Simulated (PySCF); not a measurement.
# What r²SCAN and CAM-B3LYP cost for C5H7F3S

C5H7F3S (SMILES FC(F)(F)C1CCCS1) has 16 atoms, and is taken here as neutral and with spin multiplicity 1. An NMR calculation at the CAM-B3LYP/pcSseg-1 level (195 basis functions) took 64 s in PySCF, on 1 thread of an Arm Neoverse N1. Every run below took under five minutes.

Neighbour distances: C–S 1.83 to 1.84 Å, C–F 1.34 to 1.35 Å, C–C 1.52 to 1.53 Å, C–H 1.09 Å. NMR calculation, computed with PySCF 2.14.0 (with in-house routines). Settings: pcSseg-1 (195 functions); density fitting. CAM-B3LYP took 64 s on 1 thread of an Arm Neoverse N1. Result: mean C shielding 124.3 ppm, mean H shielding 29.28 ppm, HOMO–LUMO gap 9.78 eV.

Another geometry was used too. Neighbour distances: C–S 1.82 Å, C–F 1.34 Å, C–C 1.52 to 1.53 Å, C–H 1.09 Å. Single point, computed with PySCF 2.14.0 (with in-house routines). Settings: def2-SVP (165 functions); density fitting. r²SCAN took 40 s on 1 thread of an Arm Neoverse N1. Result: energy −891.72419 hartree, HOMO–LUMO gap 5.71 eV, dipole 3.29 D.

Each time is the wall time of a single run on a shared host, where other jobs can slow it. The results hold for the settings shown, and need not be converged.
